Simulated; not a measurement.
# Timings for Ga32P31: PBEsol and HSE06

The system is a supercell of composition Ga32P31 with a charge of +1 per cell. A run at the HSE06 level (63 atoms, 1×1×1 shifted k mesh) took 62 s, on one NVIDIA H100 GPU and 4 threads of an AMD EPYC 7R13 (Zen 3). Every run below took under five minutes.

Cell: 63 atoms, edges of 10.877 Å, angles of 90°, 20.43 Å³ per atom. Single point with forces, populations and analysis of states, run with an electronic-structure code. Settings: plane waves to 420 eV with PAW; a 1×1×1 shifted k mesh; no spin polarisation; symmetry off. HSE06 took 62 s on one NVIDIA H100 GPU and 4 threads of an AMD EPYC 7R13 (Zen 3). Result: gap 2.28 eV, largest force 0.049 eV/Å.

Starting cell: 63 atoms, edges of 10.877 Å, angles of 90°, 20.43 Å³ per atom. Its atoms' positions may differ from those above. Relaxation of the atoms, computed with an electronic-structure code. Further output: populations. Settings: plane waves to 420 eV with PAW; a 1×1×1 shifted k mesh; no spin polarisation; symmetry off. PBEsol took 34 s on one NVIDIA H100 GPU and 4 threads of an AMD EPYC 7R13 (Zen 3). Result: gap 1.47 eV.

The HSE06 run was launched with `dft run in.yaml --threads 4 --pin off --max-ram 61750MiB --runs-dir r --events-out ev --progress --plain --backend cuda --devices 0, --max-vram 37GiB`.

Each time is the wall time of a single run on a host shared with other jobs, which makes it rough. Other jobs may have used the GPU too. The program was a development build of December 2026, and later builds may differ in speed. Gaps lie between the cell's highest filled and lowest empty level on the k mesh. The results hold for the settings shown, and need not be converged.
